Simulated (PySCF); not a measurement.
# Timings for EuH2OF3: TPSS and ωB97X

EuH2OF3 has 7 atoms, and is taken here with a charge of −1 and with spin multiplicity 1. A run at the ωB97X level (97 basis functions) took 11 s in PySCF, on 2 threads of an AMD EPYC 7R43 (Zen 3), building on an earlier run. Every run below took under a minute.

Neighbour distances: Eu–F 2.21 to 2.29 Å, Eu–O 2.85 Å, Eu–H 2.79 Å, O–H 0.97 Å. Single points with forces, computed with PySCF 2.14.0. Settings: Eu lcecp-0-SVP with ECP53, F def2-SVP, O def2-SVP, H def2-SVP (97 functions); density fitting; 7 f electrons in the core, outside the multiplicity; started from an earlier run. Hardware for each run: 2 threads of an AMD EPYC 7R43 (Zen 3).

| Method | Energy (hartree) | HOMO–LUMO gap (eV) | Wall time |
| --- | --- | --- | --- |
| TPSS | −405.32177 | 4.38 | 18 s |
| ωB97X | −405.22221 | 10.34 | 11 s |

No cost ratio is given, because of a start from an earlier run.

The ωB97X run was launched with `OMP_NUM_THREADS=2 python run.py`.

Times are wall-clock times, each measured once on a shared host, where other jobs can slow it. Results belong to these settings; their convergence is not shown here.
